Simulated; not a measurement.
# The cost of calculations on C4F8

C4F8 (SMILES FC1(F)C(F)(F)C(F)(F)C1(F)F) has 12 atoms, and is taken here as neutral and with spin multiplicity 3, which need not be its ground state. A run at the PBE-QIDH/cc-pVTZ-DK level (360 basis functions) needed 11 s, on one NVIDIA H100 GPU and 4 threads of an AMD EPYC 7R13 (Zen 3).

Neighbour distances: C–F 1.33 Å, C–C 1.57 Å. Single point, run with an electronic-structure code. Settings: cc-pVTZ-DK (360 functions); unrestricted. PBE-QIDH (12 frozen orbitals) took 11 s on one NVIDIA H100 GPU and 4 threads of an AMD EPYC 7R13 (Zen 3). Result: energy −950.93803 hartree.

Another geometry was used too. Neighbour distances: C–F 1.33 to 1.34 Å, C–C 1.57 Å. Single point with forces, run with an electronic-structure code. Settings: def2-TZVP (372 functions); unrestricted. B3LYP-D4 took 20 s on 4 threads of an Arm Neoverse V2. Result: energy −951.30533 hartree.

The PBE-QIDH/cc-pVTZ-DK run was launched with `dft run in.yaml --threads 4 --pin off --events-out ev --progress --plain --max-ram 66560MiB --backend cuda --devices 0, --max-vram 37GiB`.

Times are wall-clock times, each measured once on a shared host, where other jobs can slow it. Other jobs may have used the GPU too. The program was a development build of December 2026, and later builds may differ in speed. Unless noted, its times include a search for a lower state from other starts. The results hold for the settings shown, and need not be converged.
